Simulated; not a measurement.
# How long does CCSD(T) take for C5H5ClN2S?

C5H5ClN2S (SMILES C=C(CCl)c1cnsn1) has 14 atoms, and is taken here as neutral and with spin multiplicity 1. A run at the CCSD(T)/def2-SVP level (159 basis functions) needed 16 s, on 4 threads of an AMD EPYC 9R45 (Zen 5). Every run below took under a minute.

Neighbour distances include: C–Cl 1.82 Å, N–S 1.65 to 1.66 Å, C–N 1.31 to 1.32 Å, C–C 1.34 to 1.50 Å. Single points, computed with an electronic-structure code. Each run used 4 threads of an AMD EPYC 9R45 (Zen 5).
- MP2 (def2-TZVPP, 371 functions; 17 frozen orbitals): 5.7 s; energy −1159.83168 hartree, correlation energy −1.56616 hartree
- CCSD(T) (def2-SVP, 159 functions; 17 frozen orbitals): 16 s; energy −1158.97732 hartree, correlation energy −1.36116 hartree

No cost ratio is given, since the runs differ in settings.

Another geometry was used too. Neighbour distances include: C–Cl 1.80 Å, N–S 1.61 to 1.62 Å, C–N 1.31 to 1.33 Å, C–C 1.33 to 1.50 Å. Single point, computed with an electronic-structure code. Settings: def2-SVP (159 functions); no search from other starts. r²SCAN-D4 took 0.94 s on 4 threads of an AMD EPYC 9R45 (Zen 5). Result: energy −1160.67946 hartree.

The CCSD(T)/def2-SVP run was launched with `dft run input.yaml --threads 4 --pin off --max-ram 7830MiB --events-out events.jsonl --progress --plain --runs-dir runs`.

Times are wall-clock times, each measured once on a shared host, where other jobs can slow it. The times of the program are those of a development build of December 2026. Unless noted, its times include a search for a lower state from other starts. The results hold for the settings shown, and need not be converged.
